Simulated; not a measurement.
# C3H12BNSi at 4 levels of theory: results, times and hardware

C3H12BNSi (SMILES BN[SiH2]C(C)C) has 18 atoms, and is taken here as neutral and with spin multiplicity 1. A run at the CCSD(T)/def2-SVP level (148 basis functions) finished in 29 s, on 4 threads of an Arm Neoverse V1.

Neighbour distances include: Si–N 1.77 Å, Si–C 1.90 Å, C–C 1.54 Å, B–N 1.40 Å. Single points, run with an electronic-structure code. Each one ran with 4 threads of an Arm Neoverse V1.

| Method | Basis | Energy (hartree) | Correlation energy (hartree) | HOMO–LUMO gap (eV) | Dipole (D) | Wall time | Notes |
| --- | --- | --- | --- | --- | --- | --- | --- |
| PBE0 | def2-SVPD (220 functions) | −490.09405 | – | 7.77 | 2.04 | 6.6 s | also forces |
| MP2 | def2-TZVPP (365 functions) | −489.78157 | −0.97322 | – | – | 9.9 s | 10 frozen orbitals |
| CCSD(T) | def2-SVP (148 functions) | −489.38511 | −0.90071 | – | – | 29 s | 10 frozen orbitals |

No ratio to PBE0/def2-SVPD is drawn for MP2/def2-TZVPP or CCSD(T)/def2-SVP, since the runs differ in settings.

Another geometry was used too. Neighbour distances include: Si–N 1.75 Å, Si–C 1.91 Å, C–C 1.53 Å, B–N 1.39 Å. Single point, run with an electronic-structure code. Settings: def2-SVP (148 functions); no search from other starts. r²SCAN-D4 took 1.9 s on 4 threads of an Arm Neoverse V1. Result: energy −490.29477 hartree.

The CCSD(T)/def2-SVP run was launched with `dft run input.yaml --threads 4 --pin off --max-ram 7830MiB --events-out events.jsonl --progress --plain --runs-dir runs`.

Each time is the wall time of a single run on a shared host, where other jobs can slow it. The program was a development build of December 2026, and later builds may differ in speed. Unless noted, its times include a search for a lower state from other starts. The results hold for the settings shown, and need not be converged.
